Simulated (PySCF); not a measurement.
# The cost of calculations on C9H18Ge

C9H18Ge (SMILES C=C(C)C1C[CH2][GeH]([CH3])[CH2]C1) has 28 atoms, and is taken here as neutral and with spin multiplicity 1. An NMR calculation at the PBE0/pcSseg-1 level (284 basis functions) finished in 5.3 min in PySCF, on 1 thread of an Intel Xeon at 2.5 GHz.

Neighbour distances: Ge–C 1.96 Å, C–C 1.34 to 1.54 Å, Ge–H 1.55 Å, C–H 1.09 to 1.11 Å. NMR calculations, computed with PySCF 2.14.0 (with in-house routines). Settings: pcSseg-1 (284 functions); density fitting. Each one ran with 1 thread of an Intel Xeon at 2.5 GHz.
- B97-2: 4.4 min; mean C shielding 135.5 ppm, mean H shielding 29.65 ppm, HOMO–LUMO gap 7.24 eV
- PBE0 (also field gradients): 5.3 min; mean C shielding 135.6 ppm, mean H shielding 29.54 ppm, HOMO–LUMO gap 7.54 eV

No ratio is drawn from the two times, since the runs differ in settings.

Times are wall-clock times, each measured once on a shared host, where other jobs can slow it. The results hold for the settings shown, and need not be converged.
